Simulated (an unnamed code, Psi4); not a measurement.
# CH3Cl2Ga at 13 levels of theory: results, times and hardware

CH3Cl2Ga (SMILES [CH3][Ga]([Cl])[Cl]) has 7 atoms, and is taken here as neutral and with spin multiplicity 1. A run at the CCSD(T)/def2-QZVPP level (376 basis functions) finished in 5.5 s in the unnamed code, on one NVIDIA H100 GPU and 11 threads of an AMD EPYC 7R13 (Zen 3).

Neighbour distances: Ga–Cl 2.14 Å, Ga–C 1.94 Å, C–H 1.09 Å. Single points, run with the unnamed code. Each one ran with 4 threads of an Arm Neoverse V1.

| Method | Basis | Energy (hartree) | Correlation energy (hartree) | HOMO–LUMO gap (eV) | Dipole (D) | Wall time | Notes |
| --- | --- | --- | --- | --- | --- | --- | --- |
| LDA | def2-TZVPP (205 functions) | −2878.94902 | – | 5.35 | – | 1.1 s |  |
| revPBE-D4 | def2-TZVPP (205 functions) | −2885.02497 | – | 5.55 | – | 1.6 s |  |
| B97M-V | def2-TZVPP (205 functions) | −2884.72848 | – | 5.98 | – | 6.5 s |  |
| r²SCAN-D4 | def2-TZVPP (205 functions) | −2885.24170 | – | 6.05 | 2.80 | 4.0 s | also forces |
| CAM-B3LYP-D4 | def2-TZVPP (205 functions) | −2885.46187 | – | 9.84 | – | 3.3 s |  |
| HSE06-D4 | def2-TZVPP (205 functions) | −2884.71672 | – | 6.83 | – | 3.2 s |  |
| PBE0-D4 | def2-TZVPP (205 functions) | −2884.73527 | – | 7.60 | – | 2.9 s |  |
| B2PLYP | def2-TZVPP (205 functions) | −2884.67286 | – | – | – | 4.1 s | 20 frozen orbitals |
| MP2 | def2-QZVPP (376 functions) | −2883.17638 | −1.07120 | – | – | 17 s | 20 frozen orbitals |
| RPA@PBE | def2-TZVPP (205 functions) | −2883.22458 | −1.24868 | – | – | 3.3 s | 20 frozen orbitals |
| CCSD(T) | def2-TZVPP (205 functions) | −2882.88364 | −0.84561 | – | – | 70 s | 20 frozen orbitals |

On like hardware and at like settings, B2PLYP/def2-TZVPP took about 3.9 times as long as LDA/def2-TZVPP, RPA@PBE/def2-TZVPP about 3.2 times and CCSD(T)/def2-TZVPP about 66 times. No ratio to LDA/def2-TZVPP is drawn for r²SCAN-D4/def2-TZVPP or MP2/def2-QZVPP, since the runs differ in settings.

Neighbour distances: Ga–Cl 2.14 Å, Ga–C 1.94 Å, C–H 1.09 Å. Single points, computed with Psi4 1.11. Settings: density fitting. Each one ran with 2 threads of an Intel Xeon Platinum 8488C (Sapphire Rapids).

| Method | Basis | Energy (hartree) | Correlation energy (hartree) | HOMO–LUMO gap (eV) | Dipole (D) | Notes |
| --- | --- | --- | --- | --- | --- | --- |
| PBE-D4 | def2-TZVPP (205 functions) | −2884.61295 | – | 5.48 | 2.73 |  |
| r²SCAN-D4 | def2-TZVPP (205 functions) | −2885.24164 | – | 6.06 | 2.81 |  |
| B3LYP-D4 | def2-TZVPP (205 functions) | −2885.42622 | – | 7.07 | 2.78 |  |
| MP2 | def2-QZVPP (376 functions) | −2883.17597 | −1.07096 | – | – | 20 frozen orbitals; density fitting for correlation |
| CCSD(T) | def2-TZVPP (205 functions) | −2882.88457 | −0.84669 | – | – | 20 frozen orbitals; density fitting for correlation |

No ratio to PBE-D4/def2-TZVPP is drawn for the higher levels, since the runs differ in settings.

Neighbour distances at the start: Ga–Cl 2.16 to 2.18 Å, Ga–C 1.95 Å, C–H 1.09 Å. Geometry optimisation, run with the unnamed code. Settings: def2-TZVP (171 functions). PBE0-D4 took 4.0 s on one NVIDIA H100 GPU and 11 threads of an AMD EPYC 7R13 (Zen 3). Result: energy −2884.73407 hartree, dipole 2.78 D.

Neighbour distances: Ga–Cl 2.14 Å, Ga–C 1.94 Å, C–H 1.09 Å. The geometry need not be a minimum. Single points, computed with the unnamed code.

| Method | Basis | Energy (hartree) | Correlation energy (hartree) | Wall time | Hardware | Notes |
| --- | --- | --- | --- | --- | --- | --- |
| PBE-D4 | def2-TZVPP (205 functions) | −2884.61288 | – | 0.65 s | 11 threads, AMD EPYC 7R13 (Zen 3) |  |
| CCSD(T) | def2-QZVPP (376 functions) | −2883.23338 | −1.12820 | 5.5 s | 1 × NVIDIA H100 + 11 threads, AMD EPYC 7R13 (Zen 3) | 20 frozen orbitals |

No cost ratio is given, since the runs differ in hardware and settings.

The CCSD(T)/def2-QZVPP run was launched with `dft run in.yaml --threads 11 --pin off --events-out ev --progress --plain --max-ram 120832MiB --backend cuda --devices 0, --max-vram 75GiB`.

Times are wall-clock times, each measured once on a host shared with other jobs, which makes it rough. The times of the unnamed code are those of a development build of December 2026. Unless noted, its times include a search for a lower state from other starts. Results belong to these settings; their convergence is not shown here.
